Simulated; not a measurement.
# Timings for C3H10SSi2: HF and r²SCAN

C3H10SSi2 (SMILES CC([SiH3])=CS[SiH3]) has 16 atoms, and is taken here as neutral and with spin multiplicity 1. A run at the r²SCAN-D4/def2-SVP level (146 basis functions) took 2.9 s, on 2 threads of an Intel Xeon at 2.7 GHz.

Neighbour distances include: Si–S 2.15 Å, C–S 1.77 Å, Si–C 1.88 Å, C–C 1.33 to 1.50 Å. Single points, computed with an electronic-structure code. Each one ran with 2 threads of an Intel Xeon at 2.7 GHz.
- r²SCAN-D4 (def2-SVP, 146 functions; no search from other starts): 2.9 s; energy −1096.95226 hartree, HOMO–LUMO gap 4.68 eV
- HF (STO-3G, 52 functions): 0.57 s; energy −1082.42247 hartree

No ratio is drawn from the two times, since the runs differ in settings.

The r²SCAN-D4/def2-SVP run was launched with `dft run input.yaml --threads 2 --pin off --max-ram 5220MiB --events-out events.jsonl --progress --plain --runs-dir runs`.

Times are wall-clock times, each measured once on a shared host, where other jobs can slow it. The times of the program are those of a development build of December 2026. Unless noted, its times include a search for a lower state from other starts. The results hold for the settings shown, and need not be converged.
